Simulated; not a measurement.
# C5H11FSi at 3 levels of theory: results, times and hardware

C5H11FSi (SMILES FC1([SiH3])CCCC1) has 18 atoms, and is taken here as neutral and with spin multiplicity 1. A run at the CCSD(T)/def2-SVP level (157 basis functions) finished in 3.4 min, on 2 threads of an AMD EPYC (Zen 3).

Neighbour distances include: Si–C 1.91 Å, C–F 1.41 Å, C–C 1.52 to 1.55 Å, Si–H 1.49 to 1.50 Å. Single points, computed with an electronic-structure code. Hardware for each run: 2 threads of an AMD EPYC (Zen 3).

| Method | Basis | Energy (hartree) | Correlation energy (hartree) | Wall time | Notes |
| --- | --- | --- | --- | --- | --- |
| MP2 | def2-TZVPP (382 functions) | −585.45965 | −1.22871 | 77 s | 11 frozen orbitals |
| CCSD(T) | def2-SVP (157 functions) | −584.89035 | −1.09714 | 3.4 min | 11 frozen orbitals |

No ratio is drawn from the two times, since the runs differ in settings.

Another geometry was used too. Neighbour distances include: Si–C 1.92 Å, C–F 1.41 Å, C–C 1.53 to 1.54 Å, Si–H 1.46 Å. Single point, run with an electronic-structure code. Settings: def2-SVP (157 functions); no search from other starts. r²SCAN-D4 took 11 s on 2 threads of an AMD EPYC (Zen 3). Result: energy −585.97521 hartree, HOMO–LUMO gap 7.26 eV.

The CCSD(T)/def2-SVP run was launched with `dft run input.yaml --threads 2 --pin off --max-ram 5220MiB --events-out events.jsonl --progress --plain --runs-dir runs`.

Times are wall-clock times, each measured once on a host shared with other jobs, which makes it rough. The times of the program are those of a development build of December 2026. Unless noted, its times include a search for a lower state from other starts. Results belong to these settings; their convergence is not shown here.
